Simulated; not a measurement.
# CH3NSSi at 8 levels of theory: results, times and hardware

CH3NSSi has 7 atoms, and is taken here with a charge of +1 and with spin multiplicity 2. A run at the CCSD(T)/def2-QZVPP level (344 basis functions) needed 69 s, on one NVIDIA H100 GPU and 2 threads of an AMD EPYC 7R13 (Zen 3). Every run below took under five minutes.

Neighbour distances: C–S 1.57 Å, Si–N 1.71 Å, C–N 1.19 Å, Si–H 1.48 Å. Single points, computed with an electronic-structure code. Settings: unrestricted.

| Method | Basis | Energy (hartree) | Correlation energy (hartree) | Wall time | Hardware | Notes |
| --- | --- | --- | --- | --- | --- | --- |
| LDA | def2-TZVPP (188 functions) | −778.73395 | – | 21 s | 2 threads, AMD EPYC 7R13 (Zen 3) |  |
| PBE-D4 | def2-TZVPP (188 functions) | −781.65087 | – | 52 s | 2 threads, AMD EPYC 7R13 (Zen 3) |  |
| r²SCAN-D4 | def2-TZVPP (188 functions) | −781.97319 | – | 2.3 min | 2 threads, AMD EPYC 7R13 (Zen 3) |  |
| B3LYP-D4 | def2-TZVPP (188 functions) | −782.12558 | – | 99 s | 2 threads, AMD EPYC 7R13 (Zen 3) |  |
| PBE0-D4 | def2-TZVPP (188 functions) | −781.70300 | – | 1.9 min | 2 threads, AMD EPYC 7R13 (Zen 3) |  |
| ωB97M-V | def2-TZVPP (188 functions) | −781.99282 | – | 2.8 min | 2 threads, AMD EPYC 7R13 (Zen 3) |  |
| B2PLYP | def2-TZVPP (188 functions) | −781.75465 | – | 2.9 min | 2 threads, AMD EPYC 7R13 (Zen 3) | 12 frozen orbitals |
| CCSD(T) | def2-QZVPP (344 functions) | −781.02309 | −0.69640 | 69 s | 1 × NVIDIA H100 + 2 threads, AMD EPYC 7R13 (Zen 3) | 12 frozen orbitals |

No ratio to PBE-D4/def2-TZVPP is drawn for the higher levels, because of different hardware or settings or searches for a lower state. ⟨S²⟩ of the unrestricted determinant reaches 0.93, against 0.75 for a pure spin state.

The CCSD(T)/def2-QZVPP run was launched with `dft run in.yaml --threads 2 --pin off --events-out ev --progress --plain --max-ram 32768MiB --backend cuda --devices 0, --max-vram 18GiB`.

Times are wall-clock times, each measured once on a shared host, where other jobs can slow it. Other jobs may have used the GPU too. The program was a development build of December 2026, and later builds may differ in speed. Unless noted, its times include a search for a lower state from other starts. Results belong to these settings; their convergence is not shown here.
